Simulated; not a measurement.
# How long does r²SCAN take for C3H5Zn?

C3H5Zn has 9 atoms, and is taken here as neutral and with spin multiplicity 2. A run at the r²SCAN-D4/def2-SVP level (98 basis functions) took 4.8 s, on 2 threads of an Intel Xeon at 2.5 GHz (Skylake/Cascade Lake). Every run below took under ten seconds.

Neighbour distances: C–C 1.20 to 1.44 Å, Zn–H 1.74 Å, C–H 1.05 to 1.09 Å. No bond of normal length joins C3H4 and ZnH, which come within 2.74 Å. Single points, computed with an electronic-structure code. Settings: unrestricted. Hardware for each run: 2 threads of an Intel Xeon at 2.5 GHz (Skylake/Cascade Lake).

| Method | Basis | Energy (hartree) | Wall time | Notes |
| --- | --- | --- | --- | --- |
| r²SCAN-D4 | def2-SVP (98 functions) | −1896.14395 | 4.8 s | no search from other starts |
| HF | STO-3G (38 functions) | −1872.43442 | 8.7 s |  |

No cost ratio is given, since the runs differ in settings. ⟨S²⟩ of the unrestricted determinant reaches 1.79, against 0.75 for a pure spin state.

The r²SCAN-D4/def2-SVP run was launched with `dft run input.yaml --threads 2 --pin off --max-ram 4350MiB --events-out events.jsonl --progress --plain --runs-dir runs`.

Times are wall-clock times, each measured once on a host shared with other jobs, which makes it rough. The times of the program are those of a development build of December 2026. Unless noted, its times include a search for a lower state from other starts. The results hold for the settings shown, and need not be converged.
